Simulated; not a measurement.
ZnNH4ClF2 at 2 levels of theory: results, times and hardware

ZnNH4ClF2 has 9 atoms, and is taken here as neutral and with spin multiplicity 1. A geometry optimisation at the B3LYP/def2-SVP level (111 basis functions) finished in 69 s, on 2 threads of an Arm Neoverse V1.

Neighbour distances at the start: Zn–Cl 2.11 Å, Zn–N 1.91 Å, F–H 0.91 to 0.92 Å, N–H 1.02 Å. No bond of normal length joins ZnNH2Cl, HF and HF, which come within 2.17 Å. Geometry optimisation, computed with an electronic-structure code. Settings: def2-SVP (111 functions). B3LYP took 69 s on 2 threads of an Arm Neoverse V1. Result: energy −2496.03791 hartree, dipole 4.63 D.

Neighbour distances at the start: Zn–Cl 2.12 Å, Zn–N 1.91 Å, F–H 0.92 Å, N–H 1.03 Å. No bond of normal length joins ZnNH2Cl, HF and HF, which come within 2.17 Å. Geometry optimisation, computed with an electronic-structure code. Settings: def2-SVP (111 functions). revPBE-D4 took 38 s on 2 threads of an Arm Neoverse V1. Result: energy −2495.68463 hartree, dipole 4.51 D.

The B3LYP run was launched with:
    dft run input.yaml --threads 2 --pin off --max-ram 3072MiB --backend cpu --events-out ev --progress --plain --runs-dir out

Each time is the wall time of a single run on a shared host, where other jobs can slow it. The times of the program are those of a development build of December 2026. Unless noted, its times include a search for a lower state from other starts. Results belong to these settings; their convergence is not shown here.
